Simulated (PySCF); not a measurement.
# C5H11PSi at 2 levels of theory: results, times and hardware

C5H11PSi (SMILES C=CP1CCC1[SiH3]) has 18 atoms, and is taken here as neutral and with spin multiplicity 1. An NMR calculation at the PBE0/pcSseg-1 level (188 basis functions) took 28 s in PySCF, on 1 thread of an Arm Neoverse V1. Every run below took under a minute.

Neighbour distances include: C–P 1.82 to 1.89 Å, Si–C 1.90 Å, C–C 1.32 to 1.54 Å, Si–H 1.46 to 1.47 Å. NMR calculations, computed with PySCF 2.14.0 (with in-house routines). Settings: pcSseg-1 (188 functions); density fitting. Each run used 1 thread of an Arm Neoverse V1.

| Method | Mean C shielding (ppm) | Mean H shielding (ppm) | HOMO–LUMO gap (eV) | Wall time | Notes |
| --- | --- | --- | --- | --- | --- |
| LDA | 106.1 | 27.03 | 4.01 | 15 s | continuum solvent, methanol |
| PBE0 | 114.2 | 27.78 | 6.04 | 28 s | also field gradients |

No ratio is drawn from the two times, since the runs differ in settings.

Times are wall-clock times, each measured once on a shared host, where other jobs can slow it. The results hold for the settings shown, and need not be converged.
